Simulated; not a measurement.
# CHCl2FGaN: results and run times by method

CHCl2FGaN has 7 atoms, and is taken here with a charge of +1 and with spin multiplicity 2. A run at the ωB97M-V/def2-TZVP level (221 basis functions) needed 37 s, on 4 threads of an Intel Xeon 6975P-C (Granite Rapids). Every run below took under five minutes.

Neighbour distances include: Ga–Cl 2.11 Å, Ga–F 1.74 Å, Ga–C 1.97 Å, C–Cl 1.76 Å. Single point, computed with an electronic-structure code. Settings: def2-TZVP (221 functions); unrestricted. ωB97M-V took 37 s on 4 threads of an Intel Xeon 6975P-C (Granite Rapids). Result: energy −3038.15947 hartree.

Another geometry was used too. Neighbour distances include: Ga–Cl 2.16 Å, Ga–F 1.75 Å, Ga–C 1.93 Å, C–Cl 1.72 Å. The geometry need not be a minimum. Single point with forces, run with an electronic-structure code. Settings: def2-TZVPD (269 functions); unrestricted. B97M-V took 1.7 min on 4 threads of an Intel Xeon 6975P-C (Granite Rapids). Result: energy −3037.71001 hartree.

The ωB97M-V/def2-TZVP run was launched with `dft run in.yaml --threads 4 --pin off --events-out ev --progress --plain --max-ram 10444MiB`.

Times are wall-clock times, each measured once on a shared host, where other jobs can slow it. The program was a development build of December 2026, and later builds may differ in speed. Unless noted, its times include a search for a lower state from other starts. The results hold for the settings shown, and need not be converged.
